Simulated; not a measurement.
How long does r²SCAN take for VSb?

The system is a crystal of composition VSb. A run at the r²SCAN level (2 atoms, 12×12×12 k mesh) took 41 s, on 2 threads of an Arm Neoverse V2.

Cell: 2 atoms, space group F-43m, edges of 4.368 Å, angles of 60°, 29.47 Å³ per atom. Single points with forces, stress and populations, run with an electronic-structure code. Settings: a 12×12×12 k mesh; spin-polarised. Each run used 2 threads of an Arm Neoverse V2.

Method  Basis        Gap (eV)  Pressure (GPa)  Net moment (μB)  Wall time  Notes
PBE     PAW, 420 eV  0.02      0.0             2.00             12 s
r²SCAN  PAW, 500 eV  none      0.8             2.00             41 s       also fields on a grid

No ratio is drawn from the two times, since the runs differ in settings.

The r²SCAN run was launched with:
    dft run input.yaml --threads 2 --pin off --max-ram 2662MiB --backend cpu --events-out ev --progress --plain --runs-dir out

Each time is the wall time of a single run on a host shared with other jobs, which makes it rough. The program was a development build of December 2026, and later builds may differ in speed. With spin, its times can include a search for a lower state. Gaps are read on the k mesh, which can miss the band edges. Results belong to these settings; their convergence is not shown here.
